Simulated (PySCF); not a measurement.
# C6H9ClO2 at 2 levels of theory: results, times and hardware

C6H9ClO2 (SMILES CC(C)C=C(Cl)OC=O) has 18 atoms, and is taken here as neutral and with spin multiplicity 1. A TDDFT calculation at the B3LYP/def2-SVPD level (265 basis functions) needed 63 s in PySCF, on 1 thread of an Arm Neoverse V1.

Neighbour distances: C–Cl 1.73 Å, C–O 1.19 to 1.37 Å, C–C 1.33 to 1.53 Å, C–H 1.10 to 1.11 Å. TDDFT calculation with polarisability, run with PySCF 2.14.0 (with in-house routines). Settings: def2-SVPD (265 functions); density fitting; continuum solvent, dichloromethane. B3LYP (6 singlets) took 63 s on 1 thread of an Arm Neoverse V1. Result: lowest singlet excitation 5.14 eV, HOMO–LUMO gap 6.12 eV.

The geometry is the same as above. NMR calculation with field gradients, run with PySCF 2.14.0 (with in-house routines). Settings: pcSseg-1 (205 functions); density fitting; continuum solvent, dichloromethane. PBE0 took 36 s on 1 thread of an Arm Neoverse V1. Result: mean C shielding 97.8 ppm, mean H shielding 28.75 ppm, HOMO–LUMO gap 6.78 eV.

Each time is the wall time of a single run on a shared host, where other jobs can slow it. Results belong to these settings; their convergence is not shown here.
